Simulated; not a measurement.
# What PBE and CCSD(T) cost for C2H5F

C2H5F has 8 atoms, and is taken here as neutral and with spin multiplicity 1. A run at the CCSD(T)/def2-TZVPP level (163 basis functions) finished in 9.0 s, on 2 threads of an Intel Xeon 6975P-C (Granite Rapids). Every run below took under ten seconds.

Neighbour distances: C–F 1.39 Å, C–C 1.50 Å, C–H 1.09 Å. The geometry need not be a minimum. Single points, computed with an electronic-structure code. Each one ran with 2 threads of an Intel Xeon 6975P-C (Granite Rapids).

| Method | Basis | Energy (hartree) | Correlation energy (hartree) | HOMO–LUMO gap (eV) | Wall time | Notes |
| --- | --- | --- | --- | --- | --- | --- |
| BLYP-D4 | def2-TZVPP (163 functions) | −179.08811 | – | – | 0.90 s |  |
| PBE-D4 | def2-TZVPP (163 functions) | −178.92867 | – | – | 0.80 s |  |
| B97M-V | def2-TZVPP (163 functions) | −179.09971 | – | – | 2.9 s |  |
| r²SCAN-D4 | def2-TZVPP (163 functions) | −179.04282 | – | – | 1.2 s |  |
| HF | STO-3G (20 functions) | −175.75148 | – | – | 0.10 s |  |
| B3LYP-D4 | def2-TZVPP (163 functions) | −179.14930 | – | – | 0.90 s |  |
| PBE0-D4 | def2-TZVPP (163 functions) | −178.94333 | – | 10.79 | 1.0 s |  |
| ωB97M-V | def2-TZVPP (163 functions) | −179.05930 | – | – | 2.5 s |  |
| PBE-QIDH | def2-TZVPP (163 functions) | −178.91874 | – | – | 1.6 s | 3 frozen orbitals |
| MP2 | def2-QZVPP (321 functions) | −178.81764 | −0.65124 | – | 6.5 s | 3 frozen orbitals |
| RPA@PBE | def2-TZVPP (163 functions) | −179.10790 | −0.98161 | – | 1.8 s | 3 frozen orbitals |
| CCSD(T) | def2-TZVPP (163 functions) | −178.81012 | −0.65208 | – | 9.0 s | 3 frozen orbitals |

With matching settings and hardware, PBE-QIDH/def2-TZVPP took about 0.58 times as long as B97M-V/def2-TZVPP, RPA@PBE/def2-TZVPP about 0.63 times and CCSD(T)/def2-TZVPP about 3.2 times. A ratio under one can come from fewer iterations or a quieter host. No ratio to B97M-V/def2-TZVPP is drawn for B3LYP-D4/def2-TZVPP or MP2/def2-QZVPP, because of different settings or a very short run.

The CCSD(T)/def2-TZVPP run was launched with `dft run in.yaml --threads 2 --pin off --events-out ev --progress --plain --max-ram 4352MiB`.

Times are wall-clock times, each measured once on a host shared with other jobs, which makes it rough. The program was a development build of December 2026, and later builds may differ in speed. Unless noted, its times include a search for a lower state from other starts. The results hold for the settings shown, and need not be converged.
